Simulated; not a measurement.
What PBE and CCSD(T) cost for MgF3

MgF3 has 4 atoms, and is taken here with a charge of −1 and with spin multiplicity 1. A run at the CCSD(T)/def2-TZVPPD level (155 basis functions) finished in 28 s, on 4 threads of an Arm Neoverse V1, building on an earlier run. Every run below took under a minute.

Neighbour distances: Mg–F 1.82 Å. Single points, run with an electronic-structure code. Settings: no search from other starts. Hardware for each run: 4 threads of an Arm Neoverse V1.

Method      Basis                        Energy (hartree)  Correlation energy (hartree)  HOMO–LUMO gap (eV)  Wall time  Notes
LDA         def2-TZVPD (155 functions)   −497.17552        –                             5.75                0.50 s     started from an earlier run
PBE-D4      def2-TZVPD (155 functions)   −499.62168        –                             5.56                0.90 s     started from an earlier run
r²SCAN-D4   def2-TZVPD (155 functions)   −499.87894        –                             6.49                1.4 s      started from an earlier run
HF          6-31G (40 functions)         −498.10093        –                             15.47               0.10 s
HSE06-D4    def2-TZVPD (155 functions)   −499.61402        –                             7.37                1.1 s      started from an earlier run
LC-ωPBE     def2-TZVPD (155 functions)   −499.79821        –                             11.72               1.0 s      started from an earlier run
r²SCAN0-D4  def2-TZVPD (155 functions)   −499.82953        –                             8.72                1.9 s      started from an earlier run
PBE-QIDH    def2-TZVPD (155 functions)   −499.57074        –                             –                   1.7 s      4 frozen orbitals; started from an earlier run
MP2         def2-TZVPD (155 functions)   −499.31171        −0.99737                      –                   0.85 s     4 frozen orbitals; started from an earlier run
RPA@PBE     def2-TZVPD (155 functions)   −499.73063        −1.46283                      –                   1.9 s      4 frozen orbitals; started from an earlier run
CCSD(T)     def2-TZVPPD (155 functions)  −499.33533        −1.02099                      –                   28 s       4 frozen orbitals; started from an earlier run

No ratio to PBE-D4/def2-TZVPD is drawn for the higher levels, because of different settings or a start from an earlier run.

The CCSD(T)/def2-TZVPPD run was launched with:
    dft run in.yaml --threads 4 --pin off --events-out ev --progress --plain --max-ram 3916MiB

Times are wall-clock times, each measured once on a shared host, where other jobs can slow it. The times of the program are those of a development build of December 2026. Results belong to these settings; their convergence is not shown here.
